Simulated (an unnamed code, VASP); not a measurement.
# The cost of calculations on MgCd2N2

The system is a crystal of composition MgCd2N2. A run at the HSE06 level (5 atoms, 6×6×2 k mesh) finished in 19 s in the unnamed code, on 4 threads of an Arm Neoverse V1.

Cell: 5 atoms, space group P-3m1, edges of 3.456, 3.456 and 6.713 Å, angles of 90°, 90° and 120°, 13.89 Å³ per atom. Single points with forces and stress, computed with the unnamed code. Settings: no spin polarisation.

| Method | Basis | k mesh | Gap (eV) | Pressure (GPa) | Largest force (eV/Å) | Wall time | Hardware | Notes |
| --- | --- | --- | --- | --- | --- | --- | --- | --- |
| PBE | PAW, 420 eV | 6×6×4 | none | 3.3 | 0.169 | 1.4 s | 4 threads, Arm Neoverse V1 | also fields on a grid |
| r²SCAN | PAW, 500 eV | 9×9×4 | none | 0.0 | 0.008 | 8.0 s | 2 threads, Arm Neoverse V1 |  |
| HSE06 | PAW, 420 eV | 6×6×2 | none | −0.2 | 0.308 | 19 s | 4 threads, Arm Neoverse V1 |  |

No ratio to PBE is drawn for r²SCAN or HSE06, since the runs differ in hardware or settings.

Starting cell: 5 atoms, space group P-3m1, edges of 3.445, 3.445 and 6.642 Å, angles of 90°, 90° and 120°, 13.66 Å³ per atom. Relaxation of cell and atoms, computed with VASP 6.6.1. Settings: plane waves to 660 eV with PAW (Cd, Mg, N); a 12×12×4 k mesh; no spin polarisation; r²SCAN+rVV10. Result: relaxed volume 13.78 Å³/atom, no gap.

r²SCAN+rVV10 includes a first relaxation with PBE.

The HSE06 run was launched with `dft run input.yaml --threads 4 --pin off --max-ram 4608MiB --backend cpu --events-out ev --progress --plain --runs-dir out`.

Times are wall-clock times, each measured once on a host shared with other jobs, which makes it rough. The unnamed code was a development build of December 2026, and later builds may differ in speed. The 6×6×2 mesh is coarse, and a denser one would cost more. Results belong to these settings; their convergence is not shown here.
